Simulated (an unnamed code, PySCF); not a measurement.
# C4H7NO2 at 4 levels of theory: results, times and hardware

C4H7NO2 (SMILES CC(=O)CC(N)=O) has 14 atoms, and is taken here as neutral and with spin multiplicity 1. A run at the CCSD(T)/def2-SVP level (133 basis functions) needed 26 s in the unnamed code, on 4 threads of an Arm Neoverse V1.

Neighbour distances include: C–O 1.22 Å, C–N 1.36 Å, C–C 1.51 to 1.54 Å, N–H 1.01 to 1.02 Å. Single points, run with the unnamed code. Hardware for each run: 4 threads of an Arm Neoverse V1.

| Method | Basis | Energy (hartree) | Correlation energy (hartree) | Wall time | Notes |
| --- | --- | --- | --- | --- | --- |
| MP2 | def2-TZVPP (315 functions) | −361.21508 | −1.32167 | 7.2 s | 7 frozen orbitals |
| CCSD(T) | def2-SVP (133 functions) | −360.62456 | −1.15040 | 26 s | 7 frozen orbitals |

No cost ratio is given, since the runs differ in settings.

Another geometry was used too. Neighbour distances include: C–O 1.21 to 1.22 Å, C–N 1.35 Å, C–C 1.50 to 1.53 Å, N–H 1.01 to 1.02 Å. Single points, run with PySCF 2.14.0 (with in-house routines). Settings: density fitting. Each run used 1 thread of an AMD EPYC 9R14 (Zen 4).

| Method | Basis | Energy (hartree) | HOMO–LUMO gap (eV) | Dipole (D) | Notes |
| --- | --- | --- | --- | --- | --- |
| r²SCAN-D3(BJ) | pcseg-1 (133 functions) | −361.61243 | 4.67 | 3.26 | continuum solvent, water |
| ωB97X-D3(BJ) | ma-def2-SVP (161 functions) | −361.73632 | 11.10 | 2.90 |  |

The CCSD(T)/def2-SVP run was launched with `dft run input.yaml --threads 4 --pin off --max-ram 7830MiB --events-out events.jsonl --progress --plain --runs-dir runs`.

Times are wall-clock times, each measured once on a host shared with other jobs, which makes it rough. The unnamed code was a development build of December 2026, and later builds may differ in speed. Unless noted, its times include a search for a lower state from other starts. The results hold for the settings shown, and need not be converged.
